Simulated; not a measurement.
# C2H3Al at 3 levels of theory: results, times and hardware

C2H3Al (SMILES [CH]1[CH+][AlH]1) has 6 atoms, and is taken here with a charge of +1 and with spin multiplicity 2. A run at the CCSD(T)/def2-TZVP level (117 basis functions) finished in 19 s, on 1 thread of an Intel Xeon Platinum 8259CL (Cascade Lake).

Neighbour distances: Al–C 1.98 Å, C–C 1.28 Å, Al–H 1.55 Å, C–H 1.09 Å. Single points, run with an electronic-structure code. Settings: unrestricted. Hardware for each run: 1 thread of an Intel Xeon Platinum 8259CL (Cascade Lake).

| Method | Basis | Energy (hartree) | Correlation energy (hartree) | Wall time | Notes |
| --- | --- | --- | --- | --- | --- |
| PBE0 | def2-TZVPD (144 functions) | −319.88228 | – | 6.9 s | also forces |
| CCSD(T) | def2-TZVP (117 functions) | −319.47376 | −0.38925 | 19 s | 7 frozen orbitals |

No cost ratio is given, since the runs differ in settings.

Another geometry was used too. Neighbour distances: Al–C 2.01 Å, C–C 1.32 Å, Al–H 1.53 Å, C–H 1.09 Å. Single point, run with an electronic-structure code. Settings: def2-SVP (61 functions); unrestricted; no search from other starts. r²SCAN-D4 took 2.1 s on 1 thread of an Intel Xeon Platinum 8259CL (Cascade Lake). Result: energy −319.84268 hartree.

The CCSD(T)/def2-TZVP run was launched with `dft run input.yaml --threads 1 --pin off --max-ram 2610MiB --events-out events.jsonl --progress --plain --runs-dir runs`.

Each time is the wall time of a single run on a shared host, where other jobs can slow it. The times of the program are those of a development build of December 2026. Unless noted, its times include a search for a lower state from other starts. Results belong to these settings; their convergence is not shown here.
